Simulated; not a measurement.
# The cost of calculations on CH4OS2

CH4OS2 (SMILES OCSS) has 8 atoms, and is taken here as neutral and with spin multiplicity 1. A geometry optimisation at the B3LYP-D4/def2-SVPD level (129 basis functions) needed 24 s, on 2 threads of an Intel Xeon Platinum 8488C (Sapphire Rapids).

Neighbour distances at the start include: S–S 2.03 Å, C–S 1.86 Å, C–O 1.38 Å, S–H 1.34 Å. Geometry optimisations, computed with an electronic-structure code.

| Method | Basis | Energy (hartree) | Dipole (D) | Wall time | Hardware |
| --- | --- | --- | --- | --- | --- |
| PBE | def2-SVP (84 functions) | −911.29553 | 1.75 | 11 s | 1 thread, Intel Xeon 6975P-C (Granite Rapids) |
| B3LYP-D4 | def2-SVPD (129 functions) | −911.84113 | 1.51 | 24 s | 2 threads, Intel Xeon Platinum 8488C (Sapphire Rapids) |

No ratio is drawn from the two times, since the runs differ in hardware and settings.

The B3LYP-D4/def2-SVPD run was launched with `dft run input.yaml --threads 2 --pin off --max-ram 3072MiB --backend cpu --events-out ev --progress --plain --runs-dir out`.

Each time is the wall time of a single run on a shared host, where other jobs can slow it. The times of the program are those of a development build of December 2026. Unless noted, its times include a search for a lower state from other starts. Results belong to these settings; their convergence is not shown here.
